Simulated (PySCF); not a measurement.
# Timings for BSi2N2H9: CAM-B3LYP and PBE0

BSi2N2H9 (SMILES NBN([SiH3])[SiH3]) has 14 atoms, and is taken here as neutral and with spin multiplicity 1. An NMR calculation at the PBE0/pcSseg-1 level (144 basis functions) took 18 s in PySCF, on 1 thread of an Intel Xeon Platinum 8488C (Sapphire Rapids).

Neighbour distances include: Si–N 1.75 to 1.77 Å, B–N 1.40 to 1.46 Å, Si–H 1.46 to 1.55 Å, N–H 1.03 Å. TDDFT calculation with polarisability, run with PySCF 2.14.0 (with in-house routines). Settings: def2-SVPD (180 functions); density fitting. CAM-B3LYP (5 singlets and 2 triplets) took 26 s on 1 thread of an Intel Xeon Platinum 8488C (Sapphire Rapids). Result: lowest singlet excitation 6.30 eV, HOMO–LUMO gap 9.38 eV.

The geometry is the same as above. NMR calculation with field gradients, computed with PySCF 2.14.0 (with in-house routines). Settings: pcSseg-1 (144 functions); density fitting. PBE0 took 18 s on 1 thread of an Intel Xeon Platinum 8488C (Sapphire Rapids). Result: mean H shielding 26.74 ppm, HOMO–LUMO gap 7.43 eV.

Each time is the wall time of a single run on a shared host, where other jobs can slow it. The results hold for the settings shown, and need not be converged.
